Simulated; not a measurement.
# The cost of calculations on C2H3AsCoNO3

C2H3AsCoNO3 has 11 atoms, and is taken here as neutral and with spin multiplicity 3, which need not be its ground state. A run at the MP2/def2-TZVP level (297 basis functions) took 40 s, on 4 threads of an Arm Neoverse V1, building on an earlier run. Every run below took under a minute.

Neighbour distances include: Co–As 2.41 Å, Co–N 1.78 Å, Co–C 1.79 Å, N–O 1.18 Å. Single points, computed with an electronic-structure code. Settings: unrestricted; no search from other starts. Each run used 4 threads of an Arm Neoverse V1.

| Method | Basis | Energy (hartree) | Correlation energy (hartree) | Wall time | Notes |
| --- | --- | --- | --- | --- | --- |
| PBE-D4 | def2-TZVP (297 functions) | −3976.34698 | – | 11 s | started from an earlier run |
| r²SCAN-D4 | def2-TZVP (297 functions) | −3977.06846 | – | 25 s | started from an earlier run |
| HF | STO-3G (69 functions) | −3927.28500 | – | 5.5 s |  |
| B3LYP-D4 | def2-TZVP (297 functions) | −3977.32590 | – | 23 s | started from an earlier run |
| PBE0-D4 | def2-TZVP (297 functions) | −3976.32829 | – | 25 s | started from an earlier run |
| B2PLYP | def2-TZVP (297 functions) | −3976.41367 | – | 42 s | 20 frozen orbitals; started from an earlier run |
| MP2 | def2-TZVP (297 functions) | −3974.15940 | −2.04819 | 40 s | 20 frozen orbitals; started from an earlier run |

No ratio to PBE-D4/def2-TZVP is drawn for the higher levels, because of a start from an earlier run. ⟨S²⟩ of the unrestricted determinant reaches 4.60, against 2.00 for a pure spin state.

The MP2/def2-TZVP run was launched with `dft run in.yaml --threads 4 --pin off --events-out ev --progress --plain --max-ram 4787MiB`.

Each time is the wall time of a single run on a host shared with other jobs, which makes it rough. The times of the program are those of a development build of December 2026. The results hold for the settings shown, and need not be converged.
